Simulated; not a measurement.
# How long does r²SCAN take for Ba5MgBi3O11?

The system is a periodic cell of composition Ba5MgBi3O11. A run at the r²SCAN level (20 atoms, 5×5×4 k mesh) finished in 13 min, on 2 threads of an Intel Xeon at 2.5 GHz (Skylake/Cascade Lake).

Cell: 20 atoms, space group P1, edges of 6.441, 6.526 and 9.856 Å, angles of 91.1°, 98.4° and 90.9°, 20.49 Å³ per atom. Single points with forces, stress, populations and field gradients, run with an electronic-structure code. Settings: no spin polarisation. Each one ran with 2 threads of an Intel Xeon at 2.5 GHz (Skylake/Cascade Lake).
- PBE (plane waves to 420 eV with PAW; 5×5×3 mesh): 8.7 min; no gap, pressure −1.1 GPa, largest force 0.249 eV/Å
- r²SCAN (plane waves to 500 eV with PAW; 5×5×4 mesh): 13 min; no gap, pressure −3.3 GPa, largest force 0.581 eV/Å

No cost ratio is given, since the runs differ in settings.

The r²SCAN run was launched with `dft run input.yaml --threads 2 --pin off --max-ram 5120MiB --backend cpu --events-out ev --progress --plain --runs-dir out`.

Times are wall-clock times, each measured once on a host shared with other jobs, which makes it rough. The program was a development build of December 2026, and later builds may differ in speed. The results hold for the settings shown, and need not be converged.
